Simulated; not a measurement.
# Timings for Ga32As31S: r²SCAN and HSE06

The system is a supercell of composition Ga32As31S. A run at the HSE06 level (64 atoms, 1×1×1 shifted k mesh) finished in 80 s, on one NVIDIA GB200 GPU and 8 threads of an Arm Neoverse V2. Every run below took under five minutes.

Cell: 64 atoms, edges of 11.320 Å, angles of 90°, 22.67 Å³ per atom. Single points with forces, populations and analysis of states, computed with an electronic-structure code. Settings: a 1×1×1 shifted k mesh; spin-polarised; symmetry off. Hardware for each run: one NVIDIA GB200 GPU and 8 threads of an Arm Neoverse V2.

| Method | Basis | Gap (eV) | Largest force (eV/Å) | Net moment (μB) | Wall time |
| --- | --- | --- | --- | --- | --- |
| r²SCAN | PAW, 500 eV | 0.11 | 0.079 | 0.99 | 9.0 s |
| HSE06 | PAW, 420 eV | – | 0.053 | – | 80 s |

No cost ratio is given, since the runs differ in settings. At one k point in this cell, the results of HSE06 may be off.

The HSE06 run was launched with `dft run in.yaml --threads 8 --pin off --max-ram 118750MiB --runs-dir r --events-out ev --progress --plain --backend cuda --devices 0, --max-vram 170GiB`.

Times are wall-clock times, each measured once on a host shared with other jobs, which makes it rough. Other jobs may have used the GPU too. The times of the program are those of a development build of December 2026. With spin, its times can include a search for a lower state. Gaps lie between the cell's highest filled and lowest empty level on the k mesh. Results belong to these settings; their convergence is not shown here.
